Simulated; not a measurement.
# BNH6O: results and run times by method

BNH6O has 9 atoms, and is taken here as neutral and with spin multiplicity 1. A geometry optimisation at the PBE0/6-31G* level (57 basis functions) took 25 s, on 1 thread of an Arm Neoverse V1.

Neighbour distances at the start: B–O 1.39 Å, O–H 0.97 Å, N–H 1.01 to 1.04 Å, B–H 1.20 Å. No bond of normal length joins BH3O and NH3, which come within 2.22 Å. Geometry optimisation, run with an electronic-structure code. Settings: 6-31G* (57 functions). PBE0 took 25 s on 1 thread of an Arm Neoverse V1. Result: energy −158.28010 hartree, dipole 5.14 D.

Neighbour distances at the start: B–O 1.37 Å, O–H 0.98 Å, N–H 1.02 to 1.04 Å, B–H 1.20 to 1.22 Å. No bond of normal length joins BH3O and NH3, which come within 1.86 Å. Geometry optimisation, computed with an electronic-structure code. Settings: def2-SVP (72 functions). PBE-D4 took 23 s on 1 thread of an Arm Neoverse V1. Result: energy −158.14112 hartree, dipole 1.87 D.

The PBE0/6-31G* run was launched with `dft run input.yaml --threads 1 --pin off --max-ram 2048MiB --backend cpu --events-out ev --progress --plain --runs-dir out`.

Each time is the wall time of a single run on a host shared with other jobs, which makes it rough. The program was a development build of December 2026, and later builds may differ in speed. Unless noted, its times include a search for a lower state from other starts. The results hold for the settings shown, and need not be converged.
